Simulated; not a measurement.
# PtS3: results and run times by method

PtS3 has 4 atoms, and is taken here with a charge of −1 and with spin multiplicity 2. A run at the CCSD(T)/def2-SVPD level (116 basis functions) needed 77 s, on 2 threads of an Arm Neoverse V2, building on an earlier run.

Neighbour distances: Pt–S 2.14 to 2.42 Å, S–S 2.08 Å. Single points, computed with an electronic-structure code. Settings: unrestricted; no search from other starts; core potential; started from an earlier run. Each one ran with 2 threads of an Arm Neoverse V2.

| Method | Basis | Energy (hartree) | Correlation energy (hartree) | Wall time | Notes |
| --- | --- | --- | --- | --- | --- |
| PBE-D4 | def2-TZVPD (181 functions) | −1313.68453 | – | 7.5 s |  |
| B97M-V | def2-TZVPD (181 functions) | −1313.79444 | – | 23 s |  |
| r²SCAN-D4 | def2-TZVPD (181 functions) | −1314.10425 | – | 18 s |  |
| B3LYP-D4 | def2-TZVPD (181 functions) | −1314.21807 | – | 11 s |  |
| LC-ωPBE | def2-TZVPD (181 functions) | −1313.76064 | – | 18 s |  |
| PBE0-D4 | def2-TZVPD (181 functions) | −1313.69946 | – | 10 s |  |
| B2PLYP | def2-TZVPD (181 functions) | −1313.55269 | – | 18 s | 15 frozen orbitals |
| MP2 | def2-TZVPD (181 functions) | −1312.13561 | −0.98791 | 7.5 s | 15 frozen orbitals |
| RPA@PBE | def2-TZVPD (181 functions) | −1312.53418 | −1.47935 | 11 s | 15 frozen orbitals |
| CCSD(T) | def2-SVPD (116 functions) | −1311.57702 | −0.84785 | 77 s | 15 frozen orbitals |

No ratio to PBE-D4/def2-TZVPD is drawn for the higher levels, because of different settings or a start from an earlier run. ⟨S²⟩ of the unrestricted determinant reaches 1.04, against 0.75 for a pure spin state. The T1 diagnostic reaches 0.047, so coupled cluster is less dependable here than usual.

The CCSD(T)/def2-SVPD run was launched with `dft run in.yaml --threads 2 --pin off --events-out ev --progress --plain --max-ram 4352MiB`.

Each time is the wall time of a single run on a shared host, where other jobs can slow it. The times of the program are those of a development build of December 2026. Results belong to these settings; their convergence is not shown here.
